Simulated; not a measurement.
# What PBE and r²SCAN cost for Nb2PdSe5

The system is a crystal of composition Nb2PdSe5. A run at the r²SCAN level (8 atoms, 10×10×10 k mesh) took 1.7 min, on 1 thread of an Intel Xeon Platinum 8375C (Ice Lake).

Cell: 8 atoms, space group I4/mmm, edges of 7.485 Å, angles of 143.7°, 143.7° and 52.3°, 18.29 Å³ per atom. Single points with forces and stress, run with an electronic-structure code. Settings: a 10×10×10 k mesh; no spin polarisation. Hardware for each run: 1 thread of an Intel Xeon Platinum 8375C (Ice Lake).
- PBE (plane waves to 420 eV with PAW; also bands on a path, DOS, Bader charges, populations and fields on a grid): 4.1 min; no gap, pressure 0.0 GPa, largest force 0.000 eV/Å
- r²SCAN (plane waves to 500 eV with PAW): 1.7 min; no gap, pressure −0.7 GPa, largest force 0.083 eV/Å

No ratio is drawn from the two times, since the runs differ in settings.

The r²SCAN run was launched with `dft run input.yaml --threads 1 --pin off --max-ram 2560MiB --backend cpu --events-out ev --progress --plain --runs-dir out`.

Each time is the wall time of a single run on a shared host, where other jobs can slow it. The times of the program are those of a development build of December 2026. Results belong to these settings; their convergence is not shown here.
